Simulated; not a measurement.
The cost of calculations on CH7BOSi

CH7BOSi (SMILES BCO[SiH3]) has 11 atoms, and is taken here as neutral and with spin multiplicity 1. A run at the CCSD(T)/def2-TZVPP level (233 basis functions) needed 3.7 min, on 2 threads of an Intel Xeon Platinum 8488C (Sapphire Rapids). Every run below took under five minutes.

Neighbour distances include: Si–O 1.64 Å, C–O 1.41 Å, B–C 1.55 Å, Si–H 1.48 to 1.49 Å. Single points, computed with an electronic-structure code. Each run used 2 threads of an Intel Xeon Platinum 8488C (Sapphire Rapids).

Method     Basis                       Energy (hartree)  Correlation energy (hartree)  HOMO–LUMO gap (eV)  Dipole (D)  Wall time  Notes
LDA        def2-TZVPP (233 functions)  −429.52883        –                             4.07                –           1.7 s
revPBE-D4  def2-TZVPP (233 functions)  −431.84772        –                             4.31                –           2.0 s
B97M-V     def2-TZVPP (233 functions)  −431.85213        –                             5.02                –           8.0 s
r²SCAN-D4  def2-TZVPP (233 functions)  −431.82827        –                             4.99                1.12        4.2 s      also forces
BHLYP-D4   def2-TZVPP (233 functions)  −431.87701        –                             9.26                –           3.7 s
HSE06-D4   def2-TZVPP (233 functions)  −431.63202        –                             5.99                –           3.2 s
PBE0-D4    def2-TZVPP (233 functions)  −431.64742        –                             6.78                –           2.9 s
PBE-QIDH   def2-TZVPP (233 functions)  −431.53981        –                             –                   –           5.5 s      8 frozen orbitals
MP2        def2-QZVPP (451 functions)  −431.19314        −0.68126                      –                   –           21 s       8 frozen orbitals
RPA@PBE    def2-TZVPP (233 functions)  −431.55647        −1.11137                      –                   –           6.5 s      8 frozen orbitals
CCSD(T)    def2-TZVPP (233 functions)  −431.20270        −0.70722                      –                   –           3.7 min    8 frozen orbitals

With matching settings and hardware, PBE-QIDH/def2-TZVPP took about 3.2 times as long as LDA/def2-TZVPP, RPA@PBE/def2-TZVPP about 3.8 times and CCSD(T)/def2-TZVPP about 130 times. No ratio to LDA/def2-TZVPP is drawn for r²SCAN-D4/def2-TZVPP or MP2/def2-QZVPP, since the runs differ in settings.

The CCSD(T)/def2-TZVPP run was launched with:
    dft run in.yaml --threads 2 --pin off --events-out ev --progress --plain --max-ram 4352MiB

Times are wall-clock times, each measured once on a shared host, where other jobs can slow it. The times of the program are those of a development build of December 2026. Unless noted, its times include a search for a lower state from other starts. Results belong to these settings; their convergence is not shown here.
